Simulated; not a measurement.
# Timings for InSi2H6Cl: r²SCAN and PBE0

InSi2H6Cl (SMILES [SiH3][In]([SiH3])[Cl]) has 10 atoms, and is taken here as neutral and with spin multiplicity 3, which need not be its ground state. A run at the PBE0/def2-TZVPD level (242 basis functions) finished in 29 s, on 2 threads of an Intel Xeon Platinum 8259CL (Cascade Lake). Every run below took under a minute.

Neighbour distances: In–Cl 2.40 Å, In–Si 2.60 Å, Si–H 1.49 Å. Single point, computed with an electronic-structure code. Settings: def2-TZVPD (242 functions); unrestricted; core potential. PBE0 took 29 s on 2 threads of an Intel Xeon Platinum 8259CL (Cascade Lake). Result: energy −1232.49280 hartree.

Another geometry was used too. Neighbour distances: In–Cl 2.37 Å, In–Si 2.64 Å, Si–H 1.47 to 1.48 Å. Single point, run with an electronic-structure code. Settings: def2-SVP (110 functions); unrestricted; no search from other starts; core potential. r²SCAN-D4 took 5.1 s on 2 threads of an Intel Xeon Platinum 8259CL (Cascade Lake). Result: energy −1232.51146 hartree.

The PBE0/def2-TZVPD run was launched with `dft run input.yaml --threads 2 --pin off --max-ram 4350MiB --events-out events.jsonl --progress --plain --runs-dir runs`.

Times are wall-clock times, each measured once on a host shared with other jobs, which makes it rough. The program was a development build of December 2026, and later builds may differ in speed. Unless noted, its times include a search for a lower state from other starts. The results hold for the settings shown, and need not be converged.
